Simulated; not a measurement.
# The cost of calculations on CW

CW has 2 atoms, and is taken here as neutral and with spin multiplicity 9, which need not be its ground state. A run at the CCSD(T)/def2-QZVPP level (138 basis functions) finished in 19 s, on one NVIDIA H100 GPU and 2 threads of an AMD EPYC 7R13 (Zen 3).

Neighbour distances: W–C 1.92 Å. Single points, run with an electronic-structure code. Settings: core potential.

| Method | Basis | Energy (hartree) | Correlation energy (hartree) | Wall time | Hardware | Notes |
| --- | --- | --- | --- | --- | --- | --- |
| BLYP | def2-SVP (46 functions) | −104.73344 | – | 2.9 s | 1 thread, Arm Neoverse V1 | unrestricted |
| PBE | def2-SVP (46 functions) | −104.76014 | – | 2.6 s | 1 thread, Arm Neoverse V1 | unrestricted |
| r²SCAN | def2-SVP (46 functions) | −104.81033 | – | 3.9 s | 1 thread, Arm Neoverse V1 | unrestricted |
| HF | def2-SVP (46 functions) | −104.00912 | – | 0.51 s | 1 thread, Arm Neoverse V1 | unrestricted |
| B3LYP | def2-SVP (46 functions) | −104.79019 | – | 2.1 s | 1 thread, Arm Neoverse V1 | unrestricted |
| PBE0 | def2-SVP (46 functions) | −104.72961 | – | 2.1 s | 1 thread, Arm Neoverse V1 | unrestricted |
| ωB97M-V | def2-SVP (46 functions) | −104.67172 | – | 9.0 s | 1 thread, Arm Neoverse V1 | unrestricted |
| B2PLYP | def2-SVP (46 functions) | −104.52483 | – | 2.8 s | 1 thread, Arm Neoverse V1 | 5 frozen orbitals; unrestricted |
| MP2 | def2-SVPD (55 functions) | −104.14040 | −0.13081 | 1.1 s | 1 thread, Arm Neoverse V1 | 5 frozen orbitals; restricted open-shell |
| RPA@PBE | def2-SVP (46 functions) | −104.25433 | −0.26149 | 5.5 s | 1 thread, Arm Neoverse V1 | 5 frozen orbitals; unrestricted |
| SC-NEVPT2(10,10) | def2-SVP (46 functions) | −104.12084 | – | 1.7 s | 1 thread, Arm Neoverse V1 | frozen core; restricted open-shell |
| CCSD(T) | def2-SVP (46 functions) | −104.15663 | −0.14751 | 2.8 s | 1 thread, Arm Neoverse V1 | 5 frozen orbitals; unrestricted |
| CCSD(T) | def2-QZVPP (138 functions) | −104.27739 | −0.20294 | 19 s | 1 × NVIDIA H100 + 2 threads, AMD EPYC 7R13 (Zen 3) | 5 frozen orbitals; unrestricted |
| CCSDT(Q) | def2-SVP (46 functions) | −104.15747 | −0.14835 | 18 s | 1 thread, Arm Neoverse V1 | 5 frozen orbitals; unrestricted |

No ratio to PBE/def2-SVP is drawn for the higher levels, because of different hardware or settings or searches for a lower state. CCSDT(Q)/def2-SVP lies 0.84 millihartree below CCSD(T)/def2-SVP.

The CCSD(T)/def2-QZVPP run was launched with `dft run in.yaml --threads 2 --pin off --events-out ev --progress --plain --max-ram 24576MiB --backend cuda --devices 0, --max-vram 18GiB`.

Each time is the wall time of a single run on a shared host, where other jobs can slow it. Other jobs may have used the GPU too. The times of the program are those of a development build of December 2026. Unless noted, its times include a search for a lower state from other starts. The results hold for the settings shown, and need not be converged.
